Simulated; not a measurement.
# C2H2FNO at 2 levels of theory: results, times and hardware

C2H2FNO has 7 atoms, and is taken here as neutral and with spin multiplicity 3, which need not be its ground state. A run at the ωB97X-V/def2-mTZVP level (106 basis functions) finished in 34 s, on 2 threads of an Arm Neoverse V2. Every run below took under a minute.

Neighbour distances include: C–F 1.33 Å, C–O 1.30 Å, C–N 1.25 Å, C–C 1.50 Å. Single point, run with an electronic-structure code. Settings: def2-mTZVP (106 functions); restricted open-shell. ωB97X-V took 34 s on 2 threads of an Arm Neoverse V2. Result: energy −307.07017 hartree.

Another geometry was used too. Neighbour distances include: C–F 1.37 Å, C–O 1.16 Å, C–N 1.29 Å, C–C 1.56 Å. The geometry need not be a minimum. Single point, computed with an electronic-structure code. Settings: cc-pVDZ (80 functions); restricted open-shell. B3LYP5 took 3.1 s on 2 threads of an Arm Neoverse V2. Result: energy −306.85309 hartree.

The ωB97X-V/def2-mTZVP run was launched with `dft run in.yaml --threads 2 --pin off --events-out ev --progress --plain --max-ram 4352MiB`.

Each time is the wall time of a single run on a host shared with other jobs, which makes it rough. The times of the program are those of a development build of December 2026. Unless noted, its times include a search for a lower state from other starts. Results belong to these settings; their convergence is not shown here.
